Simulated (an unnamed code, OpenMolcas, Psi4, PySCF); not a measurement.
# TiNH2Cl3 at 18 levels of theory: results, times and hardware

TiNH2Cl3 has 7 atoms, and is taken here as neutral and with spin multiplicity 1. A run at the CCSD(T)/def2-TZVP level (199 basis functions) finished in 95 s in the unnamed code, on 4 threads of an Arm Neoverse V2, building on an earlier run.

Neighbour distances: Ti–Cl 2.18 to 2.20 Å, Ti–N 1.83 Å, N–H 1.02 Å. Single points, run with the unnamed code. Settings: no search from other starts. Each run used 4 threads of an Arm Neoverse V2.

| Method | Basis | Energy (hartree) | Correlation energy (hartree) | HOMO–LUMO gap (eV) | Dipole (D) | Wall time | Notes |
| --- | --- | --- | --- | --- | --- | --- | --- |
| LDA | def2-TZVP (199 functions) | −2279.41354 | – | 2.96 | – | 1.1 s | started from an earlier run |
| PBE-D4 | def2-TZVP (199 functions) | −2285.51166 | – | 3.01 | – | 2.1 s | started from an earlier run |
| r²SCAN-D4 | def2-TZVP (199 functions) | −2286.20469 | – | 3.37 | 3.05 | 5.5 s | started from an earlier run; also forces |
| HF | 6-31G (79 functions) | −2282.54779 | – | 12.39 | – | 0.55 s |  |
| HSE06-D4 | def2-TZVP (199 functions) | −2285.58620 | – | 4.52 | – | 3.5 s | started from an earlier run |
| LC-ωPBE | def2-TZVP (199 functions) | −2285.72353 | – | 10.21 | – | 3.0 s | started from an earlier run |
| PBE0-D4 | def2-TZVP (199 functions) | −2285.62031 | – | 5.31 | – | 3.7 s | started from an earlier run |
| PBE-QIDH | def2-TZVP (199 functions) | −2285.21985 | – | – | – | 5.5 s | 21 frozen orbitals; started from an earlier run |
| RPA@PBE | def2-TZVP (199 functions) | −2284.53636 | −1.84380 | – | – | 4.5 s | 21 frozen orbitals; started from an earlier run |
| CCSD(T) | def2-TZVP (199 functions) | −2284.07235 | −1.26737 | – | – | 95 s | 21 frozen orbitals; started from an earlier run |

No ratio to PBE-D4/def2-TZVP is drawn for the higher levels, because of different settings or a start from an earlier run.

Another geometry was used too. Neighbour distances: Ti–Cl 2.18 to 2.19 Å, Ti–N 1.84 Å, N–H 1.01 Å. Single points, computed with Psi4 1.11. Settings: def2-SVP (109 functions).

| Method | Energy (hartree) | Correlation energy (hartree) | HOMO–LUMO gap (eV) | Dipole (D) | Hardware | Notes |
| --- | --- | --- | --- | --- | --- | --- |
| PBE | −2284.84345 | – | 2.96 | 3.07 | 1 thread, Intel Xeon 6975P-C (Granite Rapids) | also forces |
| r²SCAN | −2285.55927 | – | 3.30 | 3.21 | 1 thread, Intel Xeon 6975P-C (Granite Rapids) | also forces |
| HF | −2282.14094 | – | 12.55 | 3.26 | 1 thread, Intel Xeon 6975P-C (Granite Rapids) |  |
| B3LYP | −2285.73684 | – | 4.73 | 3.10 | 1 thread, Intel Xeon 6975P-C (Granite Rapids) |  |
| B2PLYP | −2284.97936 | – | – | – | 1 thread, Intel Xeon Platinum 8488C (Sapphire Rapids) | 21 frozen orbitals; density fitting for correlation |
| MP2 | −2283.03428 | −0.89334 | – | – | 1 thread, Intel Xeon 6975P-C (Granite Rapids) | 21 frozen orbitals |
| MP3 | −2283.04001 | −0.89907 | – | – | 1 thread, Intel Xeon Platinum 8488C (Sapphire Rapids) | 21 frozen orbitals |
| CCSD | −2283.05738 | −0.91644 | – | – | 1 thread, Intel Xeon 6975P-C (Granite Rapids) | 21 frozen orbitals |

MP2 gives 97 % of the correlation energy of CCSD.

The geometry is the same as just above. Single points, run with PySCF 2.14.0. Settings: def2-SVP (109 functions).

| Method | Energy (hartree) | Correlation energy (hartree) | HOMO–LUMO gap (eV) | Dipole (D) | Hardware | Notes |
| --- | --- | --- | --- | --- | --- | --- |
| PBE | −2284.84345 | – | 2.96 | 3.07 | 1 thread, Intel Xeon at 2.7 GHz |  |
| r²SCAN | −2285.55932 | – | 3.30 | 3.21 | 1 thread, Intel Xeon at 2.7 GHz |  |
| HF | −2282.14094 | – | 12.55 | 3.26 | 1 thread, Arm Neoverse V2 | also forces |
| PBE0 | −2284.95883 | – | 5.21 | 3.21 | 1 thread, Intel Xeon at 2.7 GHz |  |
| B2PLYP | −2284.97930 | – | – | – | 1 thread, Intel Xeon at 2.7 GHz | 21 frozen orbitals |
| CCSD(T) | −2283.10270 | −0.96176 | – | – | 1 thread, Intel Xeon at 2.7 GHz | 21 frozen orbitals |

The geometry is the same as just above. Single points, run with OpenMolcas 26.06. Settings: def2-SVP (109 functions). Each one ran with 1 thread of an Intel Xeon 6975P-C (Granite Rapids).

| Method | Energy (hartree) | Correlation energy (hartree) | HOMO–LUMO gap (eV) | Dipole (D) | Notes |
| --- | --- | --- | --- | --- | --- |
| PBE | −2284.84345 | – | 2.96 | 3.07 | also forces |
| r²SCAN | −2285.55920 | – | 3.30 | 3.21 | also forces |
| HF | −2282.14094 | – | 12.55 | 3.26 | also forces |
| PBE0 | −2284.95883 | – | 5.21 | 3.21 | also forces |
| B2PLYP | −2284.97930 | – | – | – | 21 frozen orbitals |
| MP2 | −2283.03428 | −0.89334 | – | – | 21 frozen orbitals |

The CCSD(T)/def2-TZVP run was launched with `dft run in.yaml --threads 4 --pin off --events-out ev --progress --plain --max-ram 3916MiB`.

Each time is the wall time of a single run on a host shared with other jobs, which makes it rough. The times of the unnamed code are those of a development build of December 2026. Results belong to these settings; their convergence is not shown here.
